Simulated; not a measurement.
# AlGe2H5 at 2 levels of theory: results, times and hardware

AlGe2H5 has 8 atoms, and is taken here as neutral and with spin multiplicity 1. A run at the r²SCAN-D4/def2-SVP level (107 basis functions) finished in 1.1 s, on 2 threads of an Intel Xeon 6975P-C (Granite Rapids).

Neighbour distances: Ge–Ge 2.37 Å, Al–Ge 2.63 Å, Ge–H 1.84 to 1.87 Å, Al–H 1.56 to 1.58 Å. Single points, run with an electronic-structure code. Each one ran with 2 threads of an Intel Xeon 6975P-C (Granite Rapids).
- r²SCAN-D4 (def2-SVP, 107 functions; no search from other starts): 1.1 s; energy −4398.70997 hartree, HOMO–LUMO gap 1.96 eV
- HF (STO-3G, 50 functions): 0.20 s; energy −4345.21930 hartree

No cost ratio is given, since the runs differ in settings.

The r²SCAN-D4/def2-SVP run was launched with `dft run input.yaml --threads 2 --pin off --max-ram 4350MiB --events-out events.jsonl --progress --plain --runs-dir runs`.

Each time is the wall time of a single run on a host shared with other jobs, which makes it rough. The times of the program are those of a development build of December 2026. Unless noted, its times include a search for a lower state from other starts. Results belong to these settings; their convergence is not shown here.
